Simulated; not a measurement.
Timings for BGe2HOCl: r²SCAN, CCSD(T) and more

BGe2HOCl has 6 atoms, and is taken here with a charge of +1 and with spin multiplicity 1. A run at the CCSD(T)/def2-SVP level (115 basis functions) needed 29 s, on 2 threads of an Arm Neoverse V2. Every run below took under a minute.

Neighbour distances include: Ge–Ge 2.85 Å, Ge–Cl 2.41 Å, Ge–O 1.87 Å, B–Cl 1.95 Å. Single points, run with an electronic-structure code. Each one ran with 2 threads of an Arm Neoverse V2.

Method   Basis                       Energy (hartree)  Correlation energy (hartree)  Wall time  Notes
MP2      def2-TZVPP (214 functions)  −4711.18404       −0.93247                      15 s       25 frozen orbitals
CCSD(T)  def2-SVP (115 functions)    −4710.27680       −0.83279                      29 s       25 frozen orbitals

No ratio is drawn from the two times, since the runs differ in settings.

Another geometry was used too. Neighbour distances include: Ge–Ge 2.73 Å, Ge–Cl 2.26 Å, Ge–O 1.88 Å, B–Cl 1.87 Å. Single point, computed with an electronic-structure code. Settings: def2-SVP (115 functions); no search from other starts. r²SCAN-D4 took 2.7 s on 2 threads of an Arm Neoverse V2. Result: energy −4713.83966 hartree, HOMO–LUMO gap 0.49 eV.

The CCSD(T)/def2-SVP run was launched with:
    dft run input.yaml --threads 2 --pin off --max-ram 4350MiB --events-out events.jsonl --progress --plain --runs-dir runs

Times are wall-clock times, each measured once on a host shared with other jobs, which makes it rough. The program was a development build of December 2026, and later builds may differ in speed. Unless noted, its times include a search for a lower state from other starts. Results belong to these settings; their convergence is not shown here.
